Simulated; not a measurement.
# What r²SCAN and CCSD(T) cost for C3H7BGeN2

C3H7BGeN2 (SMILES Bn1c[c]([GeH3])cn1) has 14 atoms, and is taken here as neutral and with spin multiplicity 1. A run at the CCSD(T)/def2-SVP level (151 basis functions) took 77 s, on 2 threads of an Arm Neoverse V1. Every run below took under five minutes.

Neighbour distances include: Ge–C 1.93 Å, N–N 1.36 Å, C–N 1.31 to 1.38 Å, C–C 1.37 to 1.44 Å. Single points, computed with an electronic-structure code. Hardware for each run: 2 threads of an Arm Neoverse V1.
- MP2 (def2-TZVPP, 332 functions; 15 frozen orbitals): 21 s; energy −2327.94011 hartree, correlation energy −1.23459 hartree
- CCSD(T) (def2-SVP, 151 functions; 15 frozen orbitals): 77 s; energy −2327.27684 hartree, correlation energy −1.11523 hartree

No ratio is drawn from the two times, since the runs differ in settings.

Another geometry was used too. Neighbour distances include: Ge–C 1.93 Å, N–N 1.36 Å, C–N 1.30 to 1.37 Å, C–C 1.37 to 1.43 Å. Single point, run with an electronic-structure code. Settings: def2-SVP (151 functions); no search from other starts. r²SCAN-D4 took 3.9 s on 2 threads of an Arm Neoverse V1. Result: energy −2329.26776 hartree, HOMO–LUMO gap 4.39 eV.

The CCSD(T)/def2-SVP run was launched with `dft run input.yaml --threads 2 --pin off --max-ram 5220MiB --events-out events.jsonl --progress --plain --runs-dir runs`.

Times are wall-clock times, each measured once on a host shared with other jobs, which makes it rough. The times of the program are those of a development build of December 2026. Unless noted, its times include a search for a lower state from other starts. The results hold for the settings shown, and need not be converged.
